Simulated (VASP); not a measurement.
# How long does r²SCAN take for Na2PdF6?

The system is a crystal of composition Na2PdF6. A run at the r²SCAN level (9 atoms, 6×6×6 k mesh) took 17 min in VASP, with 1 MPI rank on an Intel Xeon Platinum 8559C (Emerald Rapids).

Cell: 9 atoms, space group P-3m1, edges of 5.350, 5.350 and 4.367 Å, angles of 90°, 90° and 120°, 12.03 Å³ per atom. Single point with forces, stress and fields on a grid, computed with VASP 6.6.1. Settings: plane waves to 600 eV with PAW (F, Na_pv, Pd); a 6×6×6 k mesh; no spin polarisation. PBE took 8.2 min with 1 MPI rank on an Intel Xeon (Emerald Rapids). Result: gap 3.54 eV, pressure 64.9 GPa, largest force 2.845 eV/Å.

The forces show that the atoms are well away from equilibrium.

Another cell: 9 atoms, space group P-3m1, edges of 5.355, 5.355 and 4.371 Å, angles of 90°, 90° and 120°, 12.06 Å³ per atom. Single point with forces, stress and fields on a grid, run with VASP 6.6.1. Settings: plane waves to 520 eV with PAW (F, Na_pv, Pd); a 6×6×6 k mesh; no spin polarisation. r²SCAN took 17 min with 1 MPI rank on an Intel Xeon Platinum 8559C (Emerald Rapids). Result: gap 4.03 eV, pressure 61.0 GPa, largest force 2.827 eV/Å.

The forces show that the atoms are well away from equilibrium. The time of r²SCAN includes a first step with PBE, which took 4.0 min.

Each step of the r²SCAN run was launched with `mpirun -np 1 vasp_std > vasp.out`.

Times are wall-clock times, each measured once on a shared host, where other jobs can slow it. Gaps are read on the k mesh, which can miss the band edges. Results belong to these settings; their convergence is not shown here.
